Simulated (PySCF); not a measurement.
# Timings for BGe5H9F2: BHandHLYP and PBE0

BGe5H9F2 (SMILES F[B](F)[GeH]1[GeH2][GeH2][GeH2][GeH2]1) has 17 atoms, and is taken here as neutral and with spin multiplicity 1. An NMR calculation at the PBE0/pcSseg-1 level (301 basis functions) took 4.8 min in PySCF, on 1 thread of an Intel Xeon at 2.5 GHz. Every run below took under five minutes.

Neighbour distances: Ge–Ge 2.41 to 2.42 Å, B–Ge 1.99 Å, B–F 1.32 Å, Ge–H 1.51 to 1.52 Å. NMR calculations, run with PySCF 2.14.0 (with in-house routines). Settings: density fitting. Each run used 1 thread of an Intel Xeon at 2.5 GHz.
- BHandHLYP (def2-SVP, 247 functions): 4.4 min; mean H shielding 28.58 ppm, HOMO–LUMO gap 8.21 eV
- PBE0 (pcSseg-1, 301 functions; also field gradients): 4.8 min; mean H shielding 28.09 ppm, HOMO–LUMO gap 6.41 eV

No cost ratio is given, since the runs differ in settings.

Each time is the wall time of a single run on a shared host, where other jobs can slow it. The results hold for the settings shown, and need not be converged.
